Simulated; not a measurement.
AlSiNH6 at 7 levels of theory: results, times and hardware

AlSiNH6 has 9 atoms, and is taken here with a charge of +1 and with spin multiplicity 2. A run at the MP2/def2-QZVPP level (377 basis functions) needed 42 s, on 2 threads of an AMD EPYC 7B13 (Zen 3).

Neighbour distances include: Al–Si 2.46 Å, Si–N 1.73 Å, Si–H 1.49 to 1.50 Å, Al–H 1.59 Å. Single points, computed with an electronic-structure code. Settings: unrestricted. Each run used 2 threads of an AMD EPYC 7B13 (Zen 3).

Method     Basis                       Energy (hartree)  Correlation energy (hartree)  Wall time  Notes
PBE-D4     def2-TZVPP (199 functions)  −589.63452        –                             7.5 s
r²SCAN-D4  def2-TZVPP (199 functions)  −589.90296        –                             12 s
B3LYP-D4   def2-TZVPP (199 functions)  −590.04730        –                             7.0 s
PBE0-D4    def2-TZVPP (199 functions)  −589.68396        –                             7.5 s
ωB97M-V    def2-TZVPP (199 functions)  −589.90157        –                             21 s
B2PLYP     def2-TZVPP (199 functions)  −589.69572        –                             18 s       11 frozen orbitals
MP2        def2-TZVPP (199 functions)  −588.89858        −0.36950                      8.0 s      11 frozen orbitals
MP2        def2-QZVPP (377 functions)  −588.94548        −0.39722                      42 s       11 frozen orbitals

No ratio to PBE-D4/def2-TZVPP is drawn for the higher levels, because of different settings or searches for a lower state.

The MP2/def2-QZVPP run was launched with:
    dft run in.yaml --threads 2 --pin off --events-out ev --progress --plain --max-ram 4352MiB

Times are wall-clock times, each measured once on a host shared with other jobs, which makes it rough. The times of the program are those of a development build of December 2026. Unless noted, its times include a search for a lower state from other starts. The results hold for the settings shown, and need not be converged.
